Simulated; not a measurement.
# C3H6FNSi at 2 levels of theory: results, times and hardware

C3H6FNSi (SMILES FC1=NCC[SiH2]1) has 12 atoms, and is taken here as neutral and with spin multiplicity 3, which need not be its ground state. A run at the ωB97M-V/6-31G level (70 basis functions) took 2.0 min, on 4 threads of an Arm Neoverse V1. Every run below took under five minutes.

Neighbour distances include: Si–C 1.87 to 1.89 Å, C–F 1.34 Å, C–N 1.25 to 1.45 Å, C–C 1.55 Å. Single points, computed with an electronic-structure code. Settings: unrestricted. Each run used 4 threads of an Arm Neoverse V1.
- SVWN5 (def2-SVPD, 175 functions): 14 s; energy −558.24636 hartree
- ωB97M-V (6-31G, 70 functions; also forces): 2.0 min; energy −561.56665 hartree, dipole 3.64 D

No ratio is drawn from the two times, since the runs differ in settings.

The ωB97M-V/6-31G run was launched with `dft run in.yaml --threads 4 --pin off --events-out ev --progress --plain --max-ram 10444MiB`.

Each time is the wall time of a single run on a shared host, where other jobs can slow it. The times of the program are those of a development build of December 2026. Unless noted, its times include a search for a lower state from other starts. The results hold for the settings shown, and need not be converged.
